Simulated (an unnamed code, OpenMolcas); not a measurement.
# How long does CCSD(T) take for C7H15Br?

C7H15Br (SMILES CCCCCCCBr) has 23 atoms, and is taken here as neutral and with spin multiplicity 1. A run at the CCSD(T)/def2-TZVPP level (475 basis functions) took 58 s in the unnamed code, on one NVIDIA H100 GPU and 4 threads of an AMD EPYC 7R13 (Zen 3).

Neighbour distances: C–Br 1.95 Å, C–C 1.51 to 1.52 Å, C–H 1.09 to 1.10 Å. Single points, computed with the unnamed code. Each one ran with one NVIDIA H100 GPU and 4 threads of an AMD EPYC 7R13 (Zen 3).

| Method | Basis | Energy (hartree) | Correlation energy (hartree) | HOMO–LUMO gap (eV) | Dipole (D) | Wall time | Notes |
| --- | --- | --- | --- | --- | --- | --- | --- |
| LDA | def2-TZVPP (475 functions) | −2843.86126 | – | 5.61 | – | 6.5 s |  |
| BLYP-D4 | def2-TZVPP (475 functions) | −2849.93471 | – | 5.63 | – | 5.5 s |  |
| B97M-V | def2-TZVPP (475 functions) | −2849.59700 | – | 6.43 | – | 12 s |  |
| r²SCAN-D4 | def2-TZVPP (475 functions) | −2849.86099 | – | 6.27 | 2.09 | 9.6 s | also forces |
| BHLYP-D4 | def2-TZVPP (475 functions) | −2849.87946 | – | 10.21 | – | 21 s |  |
| HSE06-D4 | def2-TZVPP (475 functions) | −2849.40877 | – | 7.24 | – | 11 s |  |
| PBE0-D4 | def2-TZVPP (475 functions) | −2849.42343 | – | 8.03 | – | 11 s |  |
| B2PLYP | def2-TZVPP (475 functions) | −2849.39246 | – | – | – | 18 s | 16 frozen orbitals |
| MP2 | def2-QZVPP (938 functions) | −2848.30153 | −1.90242 | – | – | 22 s | 16 frozen orbitals |
| RPA@PBE | def2-TZVPP (475 functions) | −2848.73847 | −2.48175 | – | – | 18 s | 16 frozen orbitals |
| CCSD(T) | def2-TZVPP (475 functions) | −2847.98715 | −1.65014 | – | – | 58 s | 16 frozen orbitals |

No ratio to LDA/def2-TZVPP is drawn for the higher levels, because of different settings or a GPU on a shared host. A busy host probably lengthened several of these runs.

Another geometry was used too. Neighbour distances: C–Br 1.96 Å, C–C 1.52 to 1.53 Å, C–H 1.09 Å. Single points, computed with OpenMolcas 26.06. Each run used 1 thread of an Arm Neoverse V1.

| Method | Basis | Energy (hartree) | HOMO–LUMO gap (eV) | Dipole (D) | Notes |
| --- | --- | --- | --- | --- | --- |
| N12 | 6-31G** (205 functions) | −2851.05817 | 5.72 | 2.04 | RICD fitting |
| M06-HF | 6-31G (120 functions) | −2849.60762 | 13.49 | 2.57 |  |

The CCSD(T)/def2-TZVPP run was launched with `dft run in.yaml --threads 4 --pin off --events-out ev --progress --plain --max-ram 66560MiB --backend cuda --devices 0, --max-vram 37GiB`.

Each time is the wall time of a single run on a host shared with other jobs, which makes it rough. Other jobs may have used the GPU too. The unnamed code was a development build of December 2026, and later builds may differ in speed. Unless noted, its times include a search for a lower state from other starts. Results belong to these settings; their convergence is not shown here.
